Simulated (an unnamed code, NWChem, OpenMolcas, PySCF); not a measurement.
# CH5AlO at 20 levels of theory: results, times and hardware

CH5AlO (SMILES C[O][AlH2]) has 8 atoms, and is taken here as neutral and with spin multiplicity 1. A run at the CCSD(T)/def2-TZVPP level (174 basis functions) finished in 10 s in the unnamed code, on 4 threads of an Arm Neoverse V2.

Neighbour distances: Al–O 1.69 Å, C–O 1.40 Å, Al–H 1.58 to 1.59 Å, C–H 1.09 to 1.10 Å. Single points, run with the unnamed code. Hardware for each run: 4 threads of an Arm Neoverse V2.

| Method | Basis | Energy (hartree) | Correlation energy (hartree) | HOMO–LUMO gap (eV) | Dipole (D) | Wall time | Notes |
| --- | --- | --- | --- | --- | --- | --- | --- |
| BLYP-D4 | def2-TZVPP (174 functions) | −358.82000 | – | 4.91 | – | 0.70 s |  |
| revPBE-D4 | def2-TZVPP (174 functions) | −358.76304 | – | 4.94 | – | 0.65 s |  |
| B97M-V | def2-TZVPP (174 functions) | −358.76829 | – | 5.45 | – | 3.3 s |  |
| r²SCAN-D4 | def2-TZVPP (174 functions) | −358.75192 | – | 5.57 | 0.92 | 1.6 s | also forces |
| HSE06-D4 | def2-TZVPP (174 functions) | −358.58396 | – | 6.34 | – | 1.0 s |  |
| PBE0-D4 | def2-TZVPP (174 functions) | −358.59658 | – | 7.11 | – | 0.90 s |  |
| ωB97X-V | def2-TZVPP (174 functions) | −358.76681 | – | 11.44 | – | 2.7 s |  |
| B2PLYP | def2-TZVPP (174 functions) | −358.64029 | – | – | – | 1.4 s | 7 frozen orbitals |
| MP2 | def2-QZVPP (334 functions) | −358.19229 | −0.53449 | – | – | 4.7 s | 7 frozen orbitals |
| RPA@PBE | def2-TZVPP (174 functions) | −358.45264 | −0.84622 | – | – | 1.8 s | 7 frozen orbitals |
| CCSD(T) | def2-TZVPP (174 functions) | −358.19006 | −0.54561 | – | – | 10 s | 7 frozen orbitals |

At the same numerical settings on the same kind of machine, B2PLYP/def2-TZVPP took about 0.41 times as long as B97M-V/def2-TZVPP, RPA@PBE/def2-TZVPP about 0.53 times and CCSD(T)/def2-TZVPP about 3.0 times. A ratio under one can come from fewer iterations or a quieter host. No ratio to B97M-V/def2-TZVPP is drawn for PBE0-D4/def2-TZVPP or MP2/def2-QZVPP, because of different settings or a very short run.

Another geometry was used too. Neighbour distances: Al–O 1.64 Å, C–O 1.40 Å, Al–H 1.53 Å, C–H 1.09 Å. Single points, run with OpenMolcas 26.06. Each one ran with 1 thread of an Arm Neoverse V1.

| Method | Basis | Energy (hartree) | Correlation energy (hartree) | HOMO–LUMO gap (eV) | Dipole (D) | Notes |
| --- | --- | --- | --- | --- | --- | --- |
| BLYP | def2-TZVP (129 functions) | −358.80466 | – | 4.71 | 1.28 | also forces |
| M06-2X | def2-TZVP (129 functions) | −358.76490 | – | 8.79 | 1.16 | also forces |
| B2PLYP | 6-31G* (56 functions) | −358.50731 | – | – | – | 7 frozen orbitals |
| MP2 | def2-SV(P) (56 functions) | −357.76170 | −0.35578 | – | – | 7 frozen orbitals; also forces |
| CISD | cc-pVDZ-DK (71 functions) | −358.46663 | −0.38566 | – | – | 7 frozen orbitals; DKH2 |
| CCSD(T) | Ahlrichs_VTZ (67 functions) | −357.81386 | −0.25451 | – | – | 8 frozen orbitals; Cholesky decomposition |

Neighbour distances: Al–O 1.64 Å, C–O 1.40 Å, Al–H 1.53 Å, C–H 1.09 Å. Single points with forces, computed with NWChem 7.3.0.

| Method | Basis | Energy (hartree) | HOMO–LUMO gap (eV) | Dipole (D) | Hardware |
| --- | --- | --- | --- | --- | --- |
| PBE | 6-31G** (71 functions) | −358.47169 | – | – | 1 thread, Intel Xeon Platinum 8488C (Sapphire Rapids) |
| TPSS | 3-21G (41 functions) | −356.84070 | 4.71 | 1.86 | 1 thread, Intel Xeon 6975P-C (Granite Rapids) |
| PBE0 | 6-31G** (71 functions) | −358.50953 | 6.82 | 1.30 | 1 thread, Intel Xeon 6975P-C (Granite Rapids) |

No ratio to PBE/6-31G** is drawn for TPSS/3-21G or PBE0/6-31G**, since the runs differ in hardware or settings.

Neighbour distances: Al–O 1.69 Å, C–O 1.40 Å, Al–H 1.58 to 1.59 Å, C–H 1.09 to 1.10 Å. Single points, run with PySCF 2.14.0. Settings: def2-TZVPP (174 functions); density fitting. Each one ran with 2 threads of an Intel Xeon Platinum 8488C (Sapphire Rapids).

| Method | Energy (hartree) | Correlation energy (hartree) | HOMO–LUMO gap (eV) | Dipole (D) | Notes |
| --- | --- | --- | --- | --- | --- |
| PBE-D4 | −358.56501 | – | 4.89 | 0.90 |  |
| r²SCAN-D4 | −358.75201 | – | 5.58 | 0.92 |  |
| B3LYP-D4 | −358.88341 | – | 6.68 | 0.93 |  |
| PBE-QIDH | −358.49155 | – | – | – | 7 frozen orbitals |
| MP2 | −358.14220 | −0.49778 | – | – | 7 frozen orbitals |
| CCSD(T) | −358.19042 | −0.54601 | – | – | 7 frozen orbitals |

MP2 gives 91 % of the correlation energy of CCSD(T).

The CCSD(T)/def2-TZVPP (unnamed code) run was launched with `dft run in.yaml --threads 4 --pin off --events-out ev --progress --plain --max-ram 10444MiB`.

Times are wall-clock times, each measured once on a host shared with other jobs, which makes it rough. The unnamed code was a development build of December 2026, and later builds may differ in speed. Unless noted, its times include a search for a lower state from other starts. Results belong to these settings; their convergence is not shown here.
